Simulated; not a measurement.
# GeSi2H5: results and run times by method

GeSi2H5 (SMILES [SiH][GeH2][SiH2+]) has 8 atoms, and is taken here with a charge of +1 and with spin multiplicity 1. A run at the r²SCAN-D4/def2-SVP level (93 basis functions) finished in 1.5 s, on 2 threads of an Intel Xeon Platinum 8259CL (Cascade Lake).

Neighbour distances: Ge–Si 2.38 to 2.48 Å, Ge–H 1.54 Å, Si–H 1.47 to 1.49 Å. Single points, computed with an electronic-structure code. Each run used 2 threads of an Intel Xeon Platinum 8259CL (Cascade Lake).

| Method | Basis | Energy (hartree) | HOMO–LUMO gap (eV) | Wall time | Notes |
| --- | --- | --- | --- | --- | --- |
| r²SCAN-D4 | def2-SVP (93 functions) | −2658.09400 | 1.67 | 1.5 s | no search from other starts |
| HF | STO-3G (41 functions) | −2625.62774 | – | 0.26 s |  |

No ratio is drawn from the two times, since the runs differ in settings.

The r²SCAN-D4/def2-SVP run was launched with `dft run input.yaml --threads 2 --pin off --max-ram 4350MiB --events-out events.jsonl --progress --plain --runs-dir runs`.

Times are wall-clock times, each measured once on a shared host, where other jobs can slow it. The times of the program are those of a development build of December 2026. Unless noted, its times include a search for a lower state from other starts. Results belong to these settings; their convergence is not shown here.
